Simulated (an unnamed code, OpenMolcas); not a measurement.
Timings for C2Cl2O2: PBE, CCSD(T) and more

C2Cl2O2 (SMILES O=C(Cl)C(=O)Cl) has 6 atoms, and is taken here as neutral and with spin multiplicity 3, which need not be its ground state. A run at the CCSD(T)/cc-pVDZ level (92 basis functions) took 69 s in the unnamed code, on 1 thread of an Arm Neoverse V1.

Neighbour distances: C–Cl 1.74 Å, C–O 1.18 Å, C–C 1.55 Å. Single points, run with the unnamed code. Settings: unrestricted. Each one ran with 1 thread of an Arm Neoverse V1.

Method   Basis                   Energy (hartree)  Correlation energy (hartree)  Wall time  Notes
PBE      pc-2 (188 functions)    −1146.49258       –                             21 s
CCSD(T)  cc-pVDZ (92 functions)  −1145.27024       −0.91525                      69 s       14 frozen orbitals; density fitting

No cost ratio is given, since the runs differ in settings. The T1 diagnostic reaches 0.045, so coupled cluster is less dependable here than usual.

Another geometry was used too. Neighbour distances: C–Cl 1.73 Å, C–O 1.18 Å, C–C 1.53 Å. Single point, computed with OpenMolcas 26.06. Settings: ANO-L-VTZP (188 functions); unrestricted; RICD fitting; APF. Result: energy −1146.69015 hartree, dipole 0.01 D.

The CCSD(T)/cc-pVDZ run was launched with:
    dft run job.yaml --threads 1 --pin off --max-ram 3480MiB --events-out events.jsonl --progress --plain --runs-dir runs

Each time is the wall time of a single run on a shared host, where other jobs can slow it. The times of the unnamed code are those of a development build of December 2026. Unless noted, its times include a search for a lower state from other starts. The results hold for the settings shown, and need not be converged.
